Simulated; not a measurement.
The cost of calculations on C4H5FSe

C4H5FSe (SMILES FC=C1C[Se]C1) has 11 atoms, and is taken here as neutral and with spin multiplicity 1. A run at the r²SCAN-D4/def2-SVP level (127 basis functions) took 3.6 s, on 2 threads of an Intel Xeon at 2.7 GHz. Every run below took under ten seconds.

Neighbour distances: C–Se 1.99 Å, C–F 1.35 Å, C–C 1.32 to 1.50 Å, C–H 1.08 to 1.09 Å. Single points, run with an electronic-structure code. Each one ran with 2 threads of an Intel Xeon at 2.7 GHz.

Method     Basis                     Energy (hartree)  Wall time  Notes
r²SCAN-D4  def2-SVP (127 functions)  −2656.14697       3.6 s      no search from other starts
HF         STO-3G (48 functions)     −2624.07834       0.69 s

No cost ratio is given, since the runs differ in settings.

The r²SCAN-D4/def2-SVP run was launched with:
    dft run input.yaml --threads 2 --pin off --max-ram 4350MiB --events-out events.jsonl --progress --plain --runs-dir runs

Times are wall-clock times, each measured once on a host shared with other jobs, which makes it rough. The program was a development build of December 2026, and later builds may differ in speed. Unless noted, its times include a search for a lower state from other starts. The results hold for the settings shown, and need not be converged.
